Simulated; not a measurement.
# What HF and r²SCAN cost for C5H7FOSi

C5H7FOSi (SMILES COC1=C(F)C=C[SiH2]1) has 15 atoms, and is taken here as neutral and with spin multiplicity 1. A run at the r²SCAN-D4/def2-SVP level (151 basis functions) finished in 3.6 s, on 2 threads of an Arm Neoverse V2. Every run below took under ten seconds.

Neighbour distances include: Si–C 1.88 to 1.91 Å, C–F 1.37 Å, C–O 1.35 to 1.41 Å, C–C 1.34 to 1.45 Å. Single points, computed with an electronic-structure code. Each run used 2 threads of an Arm Neoverse V2.

| Method | Basis | Energy (hartree) | HOMO–LUMO gap (eV) | Wall time | Notes |
| --- | --- | --- | --- | --- | --- |
| r²SCAN-D4 | def2-SVP (151 functions) | −658.64912 | 3.04 | 3.6 s | no search from other starts |
| HF | STO-3G (51 functions) | −648.53724 | – | 0.30 s |  |

No ratio is drawn from the two times, since the runs differ in settings.

The r²SCAN-D4/def2-SVP run was launched with `dft run input.yaml --threads 2 --pin off --max-ram 5220MiB --events-out events.jsonl --progress --plain --runs-dir runs`.

Each time is the wall time of a single run on a shared host, where other jobs can slow it. The times of the program are those of a development build of December 2026. Unless noted, its times include a search for a lower state from other starts. Results belong to these settings; their convergence is not shown here.
